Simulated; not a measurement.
# What HF and r²SCAN cost for SiSbPF

SiSbPF (SMILES [F][Sb-][Si]#P) has 4 atoms, and is taken here with a charge of −1 and with spin multiplicity 3, which need not be its ground state. A run at the r²SCAN-D4/def2-SVPD level (103 basis functions) took 16 s, on 1 thread of an AMD EPYC (Zen 3). Every run below took under a minute.

Neighbour distances: Si–Sb 2.56 Å, Sb–F 2.20 Å, Si–P 2.11 Å. Single points, run with an electronic-structure code. Settings: unrestricted. Hardware for each run: 1 thread of an AMD EPYC (Zen 3).
- r²SCAN-D4 (def2-SVPD, 103 functions; no search from other starts; core potential): 16 s; energy −970.73354 hartree
- HF (STO-3G, 50 functions): 29 s; energy −6971.70099 hartree

No ratio is drawn from the two times, since the runs differ in settings. ⟨S²⟩ of the unrestricted determinant reaches 2.76, against 2.00 for a pure spin state.

The r²SCAN-D4/def2-SVPD run was launched with `dft run input.yaml --threads 1 --pin off --max-ram 2610MiB --events-out events.jsonl --progress --plain --runs-dir runs`.

Each time is the wall time of a single run on a shared host, where other jobs can slow it. The program was a development build of December 2026, and later builds may differ in speed. Unless noted, its times include a search for a lower state from other starts. The results hold for the settings shown, and need not be converged.
